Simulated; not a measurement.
# What HF and r²SCAN cost for Ge2NH4Cl

Ge2NH4Cl (SMILES [NH3+][GeH-]#[Ge][Cl]) has 8 atoms, and is taken here as neutral and with spin multiplicity 1. A run at the r²SCAN-D4/def2-SVP level (116 basis functions) took 2.8 s, on 2 threads of an Arm Neoverse V2. Every run below took under ten seconds.

Neighbour distances include: Ge–Ge 2.55 Å, Ge–Cl 2.25 Å, Ge–N 2.21 Å, Ge–H 1.66 Å. Single points, run with an electronic-structure code. Each run used 2 threads of an Arm Neoverse V2.

| Method | Basis | Energy (hartree) | HOMO–LUMO gap (eV) | Wall time | Notes |
| --- | --- | --- | --- | --- | --- |
| r²SCAN-D4 | def2-SVP (116 functions) | −4670.62130 | 1.57 | 2.8 s | no search from other starts |
| HF | STO-3G (54 functions) | −4614.13250 | – | 0.36 s |  |

No ratio is drawn from the two times, since the runs differ in settings.

The r²SCAN-D4/def2-SVP run was launched with `dft run input.yaml --threads 2 --pin off --max-ram 4350MiB --events-out events.jsonl --progress --plain --runs-dir runs`.

Times are wall-clock times, each measured once on a shared host, where other jobs can slow it. The program was a development build of December 2026, and later builds may differ in speed. Unless noted, its times include a search for a lower state from other starts. The results hold for the settings shown, and need not be converged.
